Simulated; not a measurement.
# AgCuZnSnS4 at 3 levels of theory: results, times and hardware

The system is a periodic cell of composition AgCuZnSnS4. A run at the HSE06 level (16 atoms, 2×2×2 k mesh) took 2.7 min, on 4 threads of an Intel Xeon Platinum 8175M (Skylake). Every run below took under ten minutes.

Cell: 16 atoms, space group P1, edges of 6.731, 6.685 and 7.812 Å, angles of 90°, 90° and 108.9°, 20.78 Å³ per atom. Single points with bands on a path, run with an electronic-structure code. Settings: no spin polarisation. Each run used 4 threads of an Intel Xeon Platinum 8175M (Skylake).

| Method | Basis | k mesh | Gap (eV) | Pressure (GPa) | Largest force (eV/Å) | Wall time | Notes |
| --- | --- | --- | --- | --- | --- | --- | --- |
| PBEsol | PAW, 420 eV | 2×2×2 | 0.13 | 0.0 | 0.093 | 8.3 s | also forces and stress |
| r²SCAN | PAW, 500 eV | 6×6×6 | 0.50 | 1.7 | 0.322 | 5.1 min | also forces and stress |
| HSE06 | PAW, 420 eV | 2×2×2 | 1.29 | – | – | 2.7 min |  |

No ratio to PBEsol is drawn for r²SCAN or HSE06, since the runs differ in settings. From PBEsol to HSE06 the gap goes from 0.13 to 1.29 eV.

The HSE06 run was launched with `dft run input.yaml --threads 4 --pin off --max-ram 10240MiB --backend cpu --events-out ev --progress --plain --runs-dir out`.

Each time is the wall time of a single run on a shared host, where other jobs can slow it. The program was a development build of December 2026, and later builds may differ in speed. Gaps are read on the k mesh, which can miss the band edges. Results belong to these settings; their convergence is not shown here.
